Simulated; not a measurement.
How long does B3LYP take for BSiH6O?

BSiH6O has 9 atoms, and is taken here as neutral and with spin multiplicity 2. A geometry optimisation at the B3LYP-D4/6-31G* level (61 basis functions) took 79 s, on 1 thread of an Arm Neoverse V2. Every run below took under five minutes.

Neighbour distances at the start: B–O 1.33 Å, Si–H 1.47 to 1.49 Å, O–H 0.97 Å, B–H 1.22 Å. No bond of normal length joins BH2O and SiH4, which come within 2.39 Å. Geometry optimisation, computed with an electronic-structure code. Settings: def2-SVP (76 functions); unrestricted. r²SCANh took 43 s on 4 threads of an Arm Neoverse V2. Result: energy −392.84624 hartree, dipole 2.44 D.

Neighbour distances at the start: B–O 1.34 Å, Si–H 1.47 to 1.49 Å, O–H 0.97 Å, B–H 1.20 Å. No bond of normal length joins BH2O and SiH4, which come within 2.39 Å. Geometry optimisation, run with an electronic-structure code. Settings: 6-31G* (61 functions); unrestricted. B3LYP-D4 took 79 s on 1 thread of an Arm Neoverse V2. Result: energy −393.12226 hartree, dipole 1.56 D.

The B3LYP-D4/6-31G* run was launched with:
    dft run input.yaml --threads 1 --pin off --max-ram 2048MiB --backend cpu --events-out ev --progress --plain --runs-dir out

Each time is the wall time of a single run on a host shared with other jobs, which makes it rough. The program was a development build of December 2026, and later builds may differ in speed. Unless noted, its times include a search for a lower state from other starts. The results hold for the settings shown, and need not be converged.
